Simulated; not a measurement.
The cost of calculations on Ga12P11H32

Ga12P11H32 has 55 atoms, and is taken here with a charge of −1 and with spin multiplicity 3, which need not be its ground state. A run at the PBE0-D4/def2-TZVP level (1175 basis functions) took 51 s, on one NVIDIA H100 GPU and 11 threads of an AMD EPYC 7R13 (Zen 3). Every run below took under a minute.

Neighbour distances: Ga–P 2.33 to 2.45 Å, Ga–H 1.58 to 1.60 Å, P–H 1.43 to 1.44 Å. Single points, run with an electronic-structure code. Settings: def2-TZVP (1175 functions); unrestricted; no search from other starts; density fitting. Hardware for each run: one NVIDIA H100 GPU and 11 threads of an AMD EPYC 7R13 (Zen 3).

Method   Energy (hartree)  Wall time  Notes
PBE-D4   −26867.84929      23 s       started from an earlier run
PBE0-D4  −26868.66070      51 s

No ratio is drawn from the two times, since the runs differ in settings. The highest filled level lies above zero in at least one run, where the extra charge is then held only by the finite basis.

The PBE0-D4 run was launched with:
    dft run in.yaml --threads 11 --pin off --events-out ev --progress --plain --max-ram 166912MiB --backend cuda --devices 0, --max-vram 75GiB

Each time is the wall time of a single run on a host shared with other jobs, which makes it rough. The times of the program are those of a development build of December 2026. Results belong to these settings; their convergence is not shown here.
